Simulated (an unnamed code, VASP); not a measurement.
# How long does HSE06 take for MgGa11O17?

The system is a supercell of composition MgGa11O17 with a charge of −1 per cell. A run at the HSE06 level (29 atoms, 1×1×1 shifted k mesh) finished in 33 s in the unnamed code, on 8 threads of an Arm Neoverse V1, building on an earlier run.

Cell: 29 atoms, edges of 9.250, 5.877 and 6.416 Å, angles of 103.3°, 103.9° and 90°, 11.34 Å³ per atom. Single points with forces, computed with the unnamed code. Settings: a 1×1×1 shifted k mesh; no spin polarisation. Each run used 8 threads of an Arm Neoverse V1.
- PBE (plane waves to 550 eV with PAW (an earlier set)): 4.1 s; gap 3.39 eV, largest force 0.013 eV/Å
- r²SCAN (plane waves to 500 eV with PAW (an earlier set)): 5.6 s; gap 3.86 eV, largest force 0.316 eV/Å
- HSE06 (plane waves to 420 eV with PAW (an earlier set); started from an earlier run; also populations and analysis of states): 33 s; gap 4.68 eV, largest force 0.416 eV/Å

No ratio to PBE is drawn for r²SCAN or HSE06, since the runs differ in settings. At one k point in this cell, the results of HSE06 may be off.

The cell is the same as above. Single points with forces, stress and fields on a grid, run with VASP 6.6.1. Settings: no spin polarisation.
- PBE (plane waves to 520 eV with PAW (Ga_d, Mg, O); 1×1×1 mesh): largest force 0.686 eV/Å
- r²SCAN (plane waves to 580 eV with PAW (Ga_d, Mg, O); 1×1×1 shifted mesh; symmetry off): largest force 0.209 eV/Å
- HSE06 (plane waves to 520 eV with PAW (Ga_d, Mg, O); 1×1×1 shifted mesh; PRECFOCK = Fast; symmetry off): largest force 0.370 eV/Å

The HSE06 (unnamed code) run was launched with `dft run input.yaml --threads 8 --pin off --max-ram 19783MiB --backend cpu --events-out ev --progress --plain --runs-dir out`.

Times are wall-clock times, each measured once on a shared host, where other jobs can slow it. The unnamed code was a development build of December 2026, and later builds may differ in speed. Gaps lie between the cell's highest filled and lowest empty level on the k mesh. The 1×1×1 mesh is coarse, and a denser one would cost more. Results belong to these settings; their convergence is not shown here.
